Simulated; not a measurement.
# C16H11NS at 3 levels of theory: results, times and hardware

C16H11NS (SMILES Cc1nc2c3ccccc3c3ccccc3c2s1) has 29 atoms, and is taken here as neutral and with spin multiplicity 1. A run at the B2PLYP/def2-TZVP level (630 basis functions) finished in 21 s, on 8 threads of an Intel Xeon 6975P-C (Granite Rapids).

Neighbour distances: C–S 1.75 to 1.78 Å, C–N 1.31 to 1.38 Å, C–C 1.39 to 1.49 Å, C–H 1.10 to 1.11 Å. Single points, run with an electronic-structure code. Settings: def2-TZVP (630 functions). Hardware for each run: 8 threads of an Intel Xeon 6975P-C (Granite Rapids).

| Method | Energy (hartree) | Wall time | Notes |
| --- | --- | --- | --- |
| PBE0-D4 | −1068.66924 | 13 s |  |
| B2PLYP | −1068.85140 | 21 s | 22 frozen orbitals; no search from other starts |

No cost ratio is given, since the runs differ in settings.

Another geometry was used too. Neighbour distances: C–S 1.74 to 1.77 Å, C–N 1.28 to 1.36 Å, C–C 1.37 to 1.48 Å, C–H 1.08 to 1.09 Å. Single point, run with an electronic-structure code. Settings: def2-SVP (311 functions); no search from other starts. r²SCAN-D4 took 4.8 s on 8 threads of an Intel Xeon Platinum 8259CL (Cascade Lake). Result: energy −1068.31677 hartree, HOMO–LUMO gap 3.40 eV.

The B2PLYP/def2-TZVP run was launched with `dft run input.yaml --threads 8 --pin off --max-ram 27840MiB --events-out events.jsonl --progress --plain --runs-dir runs`.

Each time is the wall time of a single run on a shared host, where other jobs can slow it. The program was a development build of December 2026, and later builds may differ in speed. Unless noted, its times include a search for a lower state from other starts. Results belong to these settings; their convergence is not shown here.
